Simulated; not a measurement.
# Timings for C4H7F2N: HF and r²SCAN

C4H7F2N (SMILES CN(C)C=C(F)F) has 14 atoms, and is taken here as neutral and with spin multiplicity 1. A run at the r²SCAN-D4/def2-SVP level (133 basis functions) needed 1.6 s, on 4 threads of an Arm Neoverse V2. Every run below took under ten seconds.

Neighbour distances: C–F 1.34 Å, C–N 1.37 to 1.45 Å, C–C 1.33 Å, C–H 1.08 to 1.10 Å. Single points, run with an electronic-structure code. Each run used 4 threads of an Arm Neoverse V2.
- r²SCAN-D4 (def2-SVP, 133 functions; no search from other starts): 1.6 s; energy −410.50619 hartree
- HF (STO-3G, 42 functions): 0.14 s; energy −403.46238 hartree

No ratio is drawn from the two times, since the runs differ in settings.

The r²SCAN-D4/def2-SVP run was launched with `dft run input.yaml --threads 4 --pin off --max-ram 7830MiB --events-out events.jsonl --progress --plain --runs-dir runs`.

Each time is the wall time of a single run on a host shared with other jobs, which makes it rough. The times of the program are those of a development build of December 2026. Unless noted, its times include a search for a lower state from other starts. Results belong to these settings; their convergence is not shown here.
